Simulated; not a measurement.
# GeSi2H8O: results and run times by method

GeSi2H8O (SMILES [OH][GeH]([SiH3])[SiH3]) has 12 atoms, and is taken here as neutral and with spin multiplicity 1. A run at the CCSD(T)/def2-TZVPP level (275 basis functions) took 2.4 min, on 4 threads of an Intel Xeon at 2.6 GHz.

Neighbour distances include: Ge–Si 2.38 to 2.39 Å, Ge–O 1.80 Å, Ge–H 1.55 Å, Si–H 1.49 Å. Single points, run with an electronic-structure code. Each run used 4 threads of an Intel Xeon at 2.6 GHz.

| Method | Basis | Energy (hartree) | Correlation energy (hartree) | HOMO–LUMO gap (eV) | Dipole (D) | Wall time | Notes |
| --- | --- | --- | --- | --- | --- | --- | --- |
| LDA | def2-TZVPP (275 functions) | −2730.00415 | – | 4.78 | – | 1.4 s |  |
| BLYP-D4 | def2-TZVPP (275 functions) | −2736.13450 | – | 4.87 | – | 2.0 s |  |
| B97M-V | def2-TZVPP (275 functions) | −2735.53481 | – | 5.39 | – | 7.5 s |  |
| r²SCAN-D4 | def2-TZVPP (275 functions) | −2735.99350 | – | 5.38 | 1.12 | 3.9 s | also forces |
| HSE06-D4 | def2-TZVPP (275 functions) | −2735.49163 | – | 6.13 | – | 3.7 s |  |
| PBE0-D4 | def2-TZVPP (275 functions) | −2735.50907 | – | 6.90 | – | 3.2 s |  |
| r²SCAN0-D4 | def2-TZVPP (275 functions) | −2735.95663 | – | 7.20 | – | 4.7 s |  |
| PBE-QIDH | def2-TZVPP (275 functions) | −2734.99400 | – | – | – | 5.5 s | 20 frozen orbitals |
| MP2 | def2-QZVPP (526 functions) | −2733.95468 | −1.06178 | – | – | 22 s | 20 frozen orbitals |
| RPA@PBE | def2-TZVPP (275 functions) | −2734.06485 | −1.31226 | – | – | 4.5 s | 20 frozen orbitals |
| CCSD(T) | def2-TZVPP (275 functions) | −2733.67054 | −0.84132 | – | – | 2.4 min | 20 frozen orbitals |

At the same numerical settings on the same kind of machine, PBE-QIDH/def2-TZVPP took about 4.1 times as long as LDA/def2-TZVPP, RPA@PBE/def2-TZVPP about 3.3 times and CCSD(T)/def2-TZVPP about 100 times. No ratio to LDA/def2-TZVPP is drawn for r²SCAN-D4/def2-TZVPP or MP2/def2-QZVPP, since the runs differ in settings.

The CCSD(T)/def2-TZVPP run was launched with `dft run in.yaml --threads 4 --pin off --events-out ev --progress --plain --max-ram 10444MiB`.

Each time is the wall time of a single run on a shared host, where other jobs can slow it. The program was a development build of December 2026, and later builds may differ in speed. Unless noted, its times include a search for a lower state from other starts. The results hold for the settings shown, and need not be converged.
